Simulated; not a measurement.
# Timings for Si2H8SeO: PBE, CCSD(T) and more

Si2H8SeO has 12 atoms, and is taken here as neutral and with spin multiplicity 1. A run at the CCSD(T)/def2-TZVPP level (275 basis functions) finished in 2.7 min, on 8 threads of an Arm Neoverse V2.

Neighbour distances: Si–Se 2.63 Å, Si–O 1.64 to 1.65 Å, Se–H 1.47 Å, Si–H 1.47 to 1.73 Å. No bond of normal length joins Si2H7SeO and H, which come within 0.91 Å. The geometry comes from a search for a transition state. Single points, computed with an electronic-structure code. Each run used 8 threads of an Arm Neoverse V2.

| Method | Basis | Energy (hartree) | Correlation energy (hartree) | HOMO–LUMO gap (eV) | Wall time | Notes |
| --- | --- | --- | --- | --- | --- | --- |
| LDA | def2-TZVPP (275 functions) | −3054.28232 | – | – | 0.95 s |  |
| PBE-D4 | def2-TZVPP (275 functions) | −3059.88009 | – | – | 1.5 s |  |
| B97M-V | def2-TZVPP (275 functions) | −3060.01663 | – | – | 7.0 s |  |
| r²SCAN-D4 | def2-TZVPP (275 functions) | −3060.52850 | – | – | 3.2 s |  |
| HF | STO-3G (49 functions) | −3023.09326 | – | – | 0.15 s |  |
| B3LYP-D4 | def2-TZVPP (275 functions) | −3060.73100 | – | – | 2.2 s |  |
| PBE0-D4 | def2-TZVPP (275 functions) | −3060.01792 | – | 5.89 | 2.6 s |  |
| ωB97M-V | def2-TZVPP (275 functions) | −3060.39980 | – | – | 6.0 s |  |
| PBE-QIDH | def2-TZVPP (275 functions) | −3059.51509 | – | – | 4.3 s | 20 frozen orbitals |
| MP2 | def2-QZVPP (526 functions) | −3058.49989 | −1.15467 | – | 18 s | 20 frozen orbitals |
| RPA@PBE | def2-TZVPP (275 functions) | −3058.57245 | −1.37070 | – | 3.9 s | 20 frozen orbitals |
| CCSD(T) | def2-TZVPP (275 functions) | −3058.16435 | −0.88982 | – | 2.7 min | 20 frozen orbitals |

At the same numerical settings on the same kind of machine, PBE-QIDH/def2-TZVPP took about 2.9 times as long as PBE-D4/def2-TZVPP, RPA@PBE/def2-TZVPP about 2.6 times and CCSD(T)/def2-TZVPP about 110 times. No ratio to PBE-D4/def2-TZVPP is drawn for MP2/def2-QZVPP, since the runs differ in settings.

The CCSD(T)/def2-TZVPP run was launched with `dft run in.yaml --threads 8 --pin off --events-out ev --progress --plain --max-ram 19148MiB`.

Times are wall-clock times, each measured once on a host shared with other jobs, which makes it rough. The program was a development build of December 2026, and later builds may differ in speed. Unless noted, its times include a search for a lower state from other starts. Results belong to these settings; their convergence is not shown here.
